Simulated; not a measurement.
# C3H5ClOS at 3 levels of theory: results, times and hardware

C3H5ClOS (SMILES OCC(S)=CCl) has 11 atoms, and is taken here as neutral and with spin multiplicity 1. A geometry optimisation at the CAM-B3LYP/def2-SVP level (117 basis functions) finished in 47 s, on 2 threads of an Arm Neoverse V1. Every run below took under a minute.

Neighbour distances at the start include: C–Cl 1.71 Å, C–S 1.79 Å, C–O 1.41 Å, C–C 1.34 to 1.49 Å. Geometry optimisations, run with an electronic-structure code.

| Method | Basis | Energy (hartree) | Dipole (D) | Wall time | Hardware | Notes |
| --- | --- | --- | --- | --- | --- | --- |
| PBE-D4 | def2-SVP (117 functions) | −1049.91836 | 1.14 | 15 s | 2 threads, Intel Xeon 6975P-C (Granite Rapids) |  |
| B3LYP | STO-3G (43 functions) | −1039.00394 | 2.57 | 33 s | 1 thread, Arm Neoverse V2 | no search from other starts |
| CAM-B3LYP | def2-SVP (117 functions) | −1050.42224 | 1.09 | 47 s | 2 threads, Arm Neoverse V1 |  |

No ratio to PBE-D4/def2-SVP is drawn for B3LYP/STO-3G or CAM-B3LYP/def2-SVP, since the runs differ in hardware and settings.

The CAM-B3LYP/def2-SVP run was launched with `dft run input.yaml --threads 2 --pin off --max-ram 3072MiB --backend cpu --events-out ev --progress --plain --runs-dir out`.

Each time is the wall time of a single run on a host shared with other jobs, which makes it rough. The program was a development build of December 2026, and later builds may differ in speed. Unless noted, its times include a search for a lower state from other starts. Results belong to these settings; their convergence is not shown here.
